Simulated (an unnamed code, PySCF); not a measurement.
# Timings for CH4FNSi: LDA, CCSD(T) and more

CH4FNSi (SMILES C=N[SiH2]F) has 8 atoms, and is taken here as neutral and with spin multiplicity 1. A run at the CCSD(T)/def2-TZVPP level (191 basis functions) took 43 s in the unnamed code, on 2 threads of an Arm Neoverse V2.

Neighbour distances include: Si–F 1.60 Å, Si–N 1.72 Å, C–N 1.26 Å, Si–H 1.48 Å. Single points, run with the unnamed code. Each run used 2 threads of an Arm Neoverse V2.

| Method | Basis | Energy (hartree) | Correlation energy (hartree) | HOMO–LUMO gap (eV) | Dipole (D) | Wall time | Notes |
| --- | --- | --- | --- | --- | --- | --- | --- |
| LDA | def2-TZVPP (191 functions) | −482.12078 | – | 3.63 | – | 0.95 s |  |
| BLYP-D4 | def2-TZVPP (191 functions) | −484.71720 | – | 3.81 | – | 1.6 s |  |
| B97M-V | def2-TZVPP (191 functions) | −484.62738 | – | 4.49 | – | 7.5 s |  |
| r²SCAN-D4 | def2-TZVPP (191 functions) | −484.62461 | – | 4.25 | 1.17 | 3.7 s | also forces |
| CAM-B3LYP-D4 | def2-TZVPP (191 functions) | −484.69278 | – | 8.95 | – | 2.4 s |  |
| HSE06-D4 | def2-TZVPP (191 functions) | −484.40095 | – | 5.52 | – | 2.2 s |  |
| PBE0-D4 | def2-TZVPP (191 functions) | −484.41698 | – | 6.31 | – | 2.0 s |  |
| B2PLYP | def2-TZVPP (191 functions) | −484.49987 | – | – | – | 3.6 s | 8 frozen orbitals |
| MP2 | def2-QZVPP (361 functions) | −483.98328 | −0.78610 | – | – | 12 s | 8 frozen orbitals |
| RPA@PBE | def2-TZVPP (191 functions) | −484.30417 | −1.17780 | – | – | 3.6 s | 8 frozen orbitals |
| CCSD(T) | def2-TZVPP (191 functions) | −483.96150 | −0.78311 | – | – | 43 s | 8 frozen orbitals |

On like hardware and at like settings, B2PLYP/def2-TZVPP took about 2.3 times as long as BLYP-D4/def2-TZVPP, RPA@PBE/def2-TZVPP about 2.3 times and CCSD(T)/def2-TZVPP about 27 times. No ratio to BLYP-D4/def2-TZVPP is drawn for r²SCAN-D4/def2-TZVPP or MP2/def2-QZVPP, since the runs differ in settings.

Another geometry was used too. Neighbour distances include: Si–F 1.60 Å, Si–N 1.72 Å, C–N 1.25 Å, Si–H 1.45 to 1.46 Å. NMR calculations with field gradients, computed with PySCF 2.14.0 (with in-house routines). Settings: density fitting.

| Method | Basis | Mean C shielding (ppm) | Mean H shielding (ppm) | HOMO–LUMO gap (eV) | Notes |
| --- | --- | --- | --- | --- | --- |
| HCTH407 | cc-pVTZ (180 functions) | 16.0 | 24.43 | 3.72 | continuum solvent, methanol; also a triplet excitation |
| PBE0 | pcSseg-1 (95 functions) | 13.5 | 24.63 | 6.07 |  |

The CCSD(T)/def2-TZVPP run was launched with `dft run in.yaml --threads 2 --pin off --events-out ev --progress --plain --max-ram 4352MiB`.

Each time is the wall time of a single run on a host shared with other jobs, which makes it rough. The unnamed code was a development build of December 2026, and later builds may differ in speed. Unless noted, its times include a search for a lower state from other starts. Results belong to these settings; their convergence is not shown here.
